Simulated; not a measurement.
# How long does CCSD(T) take for C7H7Cl?

C7H7Cl (SMILES C=C1C(C)=CC1=CCl) has 15 atoms, and is taken here as neutral and with spin multiplicity 1. A run at the CCSD(T)/def2-SVP level (151 basis functions) needed 38 s, on 4 threads of an Arm Neoverse V1. Every run below took under a minute.

Neighbour distances: C–Cl 1.73 Å, C–C 1.33 to 1.50 Å, C–H 1.09 to 1.10 Å. Single points, computed with an electronic-structure code. Each one ran with 4 threads of an Arm Neoverse V1.

| Method | Basis | Energy (hartree) | Correlation energy (hartree) | Wall time | Notes |
| --- | --- | --- | --- | --- | --- |
| MP2 | def2-TZVPP (357 functions) | −729.96575 | −1.30038 | 13 s | 12 frozen orbitals |
| CCSD(T) | def2-SVP (151 functions) | −729.37460 | −1.16291 | 38 s | 12 frozen orbitals |

No ratio is drawn from the two times, since the runs differ in settings.

Another geometry was used too. Neighbour distances: C–Cl 1.72 Å, C–C 1.32 to 1.49 Å, C–H 1.07 to 1.09 Å. Single point, run with an electronic-structure code. Settings: def2-SVP (151 functions); no search from other starts. r²SCAN-D4 took 2.1 s on 4 threads of an Arm Neoverse V1. Result: energy −730.53217 hartree.

The CCSD(T)/def2-SVP run was launched with `dft run input.yaml --threads 4 --pin off --max-ram 7830MiB --events-out events.jsonl --progress --plain --runs-dir runs`.

Times are wall-clock times, each measured once on a shared host, where other jobs can slow it. The times of the program are those of a development build of December 2026. Unless noted, its times include a search for a lower state from other starts. The results hold for the settings shown, and need not be converged.
